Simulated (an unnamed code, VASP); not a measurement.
What r²SCAN cost for Bi2N4Te

The system is a crystal of composition Bi2N4Te. A relaxation of cell and atoms at the r²SCAN+rVV10 level (7 atoms, 8×8×8 k mesh) finished in 89 s in the unnamed code, on 4 threads of an Arm Neoverse V1.

Starting cell: 7 atoms, space group I4/mmm, edges of 6.846 Å, angles of 146.2°, 146.2° and 48.6°, 14.15 Å³ per atom. Relaxation of cell and atoms, run with the unnamed code. Further output: fields on a grid. Settings: plane waves to 500 eV with PAW; an 8×8×8 k mesh; no spin polarisation. r²SCAN+rVV10 took 89 s on 4 threads of an Arm Neoverse V1. Result: relaxed volume 14.07 Å³/atom, no gap.

Another cell: 7 atoms, edges of 6.894, 6.889 and 6.894 Å, angles of 138.5°, 148.1° and 53.3°, 16.28 Å³ per atom. Single point with forces and stress, run with VASP 6.6.1. Settings: plane waves to 600 eV with PAW (Bi_d, N, Te); a 6×6×6 k mesh; no spin polarisation; PBEsol. Result: gap 0.01 eV, pressure 0.2 GPa, largest force 0.124 eV/Å.

The r²SCAN+rVV10 run was launched with:
    dft run input.yaml --threads 4 --pin off --max-ram 4608MiB --backend cpu --events-out ev --progress --plain --runs-dir out

Times are wall-clock times, each measured once on a host shared with other jobs, which makes it rough. The times of the unnamed code are those of a development build of December 2026. Gaps are read on the k mesh, which can miss the band edges. Results belong to these settings; their convergence is not shown here.
